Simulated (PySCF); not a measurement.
# C5H4F2N2O at 3 levels of theory: results, times and hardware

C5H4F2N2O (SMILES FC(F)Oc1cccnn1) has 14 atoms, and is taken here as neutral and with spin multiplicity 1. An NMR calculation at the PBE0/pcSseg-1 level (190 basis functions) finished in 32 s in PySCF, on 1 thread of an Intel Xeon Platinum 8488C (Sapphire Rapids). Every run below took under a minute.

Neighbour distances include: C–F 1.34 to 1.35 Å, C–O 1.36 Å, N–N 1.30 Å, C–N 1.31 to 1.32 Å. NMR calculations, computed with PySCF 2.14.0 (with in-house routines). Settings: pcSseg-1 (190 functions); density fitting. Each run used 1 thread of an Intel Xeon Platinum 8488C (Sapphire Rapids).

| Method | Mean C shielding (ppm) | Mean H shielding (ppm) | HOMO–LUMO gap (eV) | Wall time | Notes |
| --- | --- | --- | --- | --- | --- |
| B97-2 | 49.7 | 23.56 | 5.00 | 26 s |  |
| LC-ωPBE | 46.6 | 23.33 | 10.30 | 45 s |  |
| PBE0 | 47.8 | 23.39 | 5.32 | 32 s | also field gradients and fields on a grid |

No ratio to B97-2 is drawn for PBE0, since the runs differ in settings.

Times are wall-clock times, each measured once on a shared host, where other jobs can slow it. The results hold for the settings shown, and need not be converged.
